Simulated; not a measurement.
# C4H8BFO: results and run times by method

C4H8BFO (SMILES C=CCCB(O)F) has 15 atoms, and is taken here as neutral and with spin multiplicity 1. A run at the CCSD(T)/def2-SVP level (138 basis functions) needed 27 s, on 4 threads of an Arm Neoverse V1.

Neighbour distances include: B–F 1.34 Å, B–O 1.35 Å, C–C 1.33 to 1.53 Å, B–C 1.57 Å. Single points, run with an electronic-structure code. Each run used 4 threads of an Arm Neoverse V1.
- MP2 (def2-TZVPP, 329 functions; 7 frozen orbitals): 7.2 s; energy −356.62533 hartree, correlation energy −1.25040 hartree
- CCSD(T) (def2-SVP, 138 functions; 7 frozen orbitals): 27 s; energy −356.04900 hartree, correlation energy −1.08885 hartree

No ratio is drawn from the two times, since the runs differ in settings.

Another geometry was used too. Neighbour distances include: B–F 1.35 Å, B–O 1.33 Å, C–C 1.32 to 1.54 Å, B–C 1.59 Å. Single point, run with an electronic-structure code. Settings: def2-SVP (138 functions); no search from other starts. r²SCAN-D4 took 1.8 s on 4 threads of an Arm Neoverse V1. Result: energy −356.79697 hartree.

The CCSD(T)/def2-SVP run was launched with `dft run input.yaml --threads 4 --pin off --max-ram 7830MiB --events-out events.jsonl --progress --plain --runs-dir runs`.

Each time is the wall time of a single run on a shared host, where other jobs can slow it. The program was a development build of December 2026, and later builds may differ in speed. Unless noted, its times include a search for a lower state from other starts. Results belong to these settings; their convergence is not shown here.
